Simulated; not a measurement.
# C2H8FNOSi at 2 levels of theory: results, times and hardware

C2H8FNOSi (SMILES CO[SiH](N)CF) has 14 atoms, and is taken here as neutral and with spin multiplicity 1. A geometry optimisation at the PBE0-D4/cc-pVDZ level (128 basis functions) needed 34 s, on 2 threads of an AMD EPYC 9R14 (Zen 4). Every run below took under a minute.

Neighbour distances at the start include: Si–O 1.67 Å, Si–N 1.80 Å, Si–C 1.83 Å, C–F 1.37 Å. Geometry optimisations, run with an electronic-structure code.
- HF (STO-3G, 42 functions; no search from other starts): 14 s on 1 thread of an Intel Xeon 6975P-C (Granite Rapids); energy −590.73490 hartree, dipole 0.72 D
- PBE0-D4 (cc-pVDZ, 128 functions): 34 s on 2 threads of an AMD EPYC 9R14 (Zen 4); energy −599.93846 hartree, dipole 1.57 D

No ratio is drawn from the two times, since the runs differ in hardware and settings.

The PBE0-D4/cc-pVDZ run was launched with `dft run input.yaml --threads 2 --pin off --max-ram 3072MiB --backend cpu --events-out ev --progress --plain --runs-dir out`.

Each time is the wall time of a single run on a shared host, where other jobs can slow it. The times of the program are those of a development build of December 2026. Unless noted, its times include a search for a lower state from other starts. The results hold for the settings shown, and need not be converged.
